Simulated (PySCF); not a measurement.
# How long does PBE0 take for CH7BeN?

CH7BeN has 10 atoms, and is taken here as neutral and with spin multiplicity 1. An NMR calculation at the PBE0/pcSseg-2 level (191 basis functions) took 14 s in PySCF, on 1 thread of an Arm Neoverse V2. Every run below took under a minute.

Neighbour distances include: C–N 1.47 Å, Be–N 1.75 Å, N–H 1.01 Å, C–H 1.09 Å. NMR calculation with field gradients, computed with PySCF 2.14.0 (with in-house routines). Settings: pcSseg-2 (191 functions); density fitting. PBE0 took 14 s on 1 thread of an Arm Neoverse V2. Result: mean C shielding 163.0 ppm, mean H shielding 28.58 ppm, HOMO–LUMO gap 6.67 eV.

Another geometry was used too. Neighbour distances include: C–N 1.47 Å, Be–N 1.78 Å, N–H 1.02 Å, C–H 1.10 Å. TDDFT calculation with polarisability, run with PySCF 2.14.0 (with in-house routines). Settings: def2-SVPD (108 functions); density fitting. CAM-B3LYP (6 singlets and 2 triplets) took 7.5 s on 1 thread of an Arm Neoverse V1. Result: lowest singlet excitation 5.46 eV, HOMO–LUMO gap 8.80 eV.

Times are wall-clock times, each measured once on a host shared with other jobs, which makes it rough. The results hold for the settings shown, and need not be converged.
